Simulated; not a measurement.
# C9H21NO at 3 levels of theory: results, times and hardware

C9H21NO has 32 atoms, and is taken here with a charge of −1 and with spin multiplicity 2. A run at the PBE0-D4/def2-TZVP level (467 basis functions) finished in 1.7 min, on 4 threads of an Arm Neoverse V2.

Neighbour distances: C–N 1.48 to 1.52 Å, C–C 1.51 to 1.53 Å, O–H 0.96 to 1.05 Å, C–H 1.10 to 1.12 Å. No bond of normal length joins C9H19N and H2O, which come within 1.69 Å. Single points, computed with an electronic-structure code. Settings: def2-TZVP (467 functions); unrestricted; no search from other starts. Each one ran with 4 threads of an Arm Neoverse V2.

| Method | Energy (hartree) | Wall time | Notes |
| --- | --- | --- | --- |
| PBE-D4 | −484.99103 | 29 s | started from an earlier run |
| BHLYP-D4 | −485.30897 | 1.8 min | started from an earlier run |
| PBE0-D4 | −485.04382 | 1.7 min |  |

No ratio to PBE-D4 is drawn for BHLYP-D4 or PBE0-D4, because of different settings or a start from an earlier run. The highest filled level lies above zero in at least one run, where the extra charge is then held only by the finite basis.

The PBE0-D4 run was launched with `dft run in.yaml --threads 4 --pin off --events-out ev --progress --plain --max-ram 6963MiB`.

Times are wall-clock times, each measured once on a host shared with other jobs, which makes it rough. The program was a development build of December 2026, and later builds may differ in speed. The results hold for the settings shown, and need not be converged.
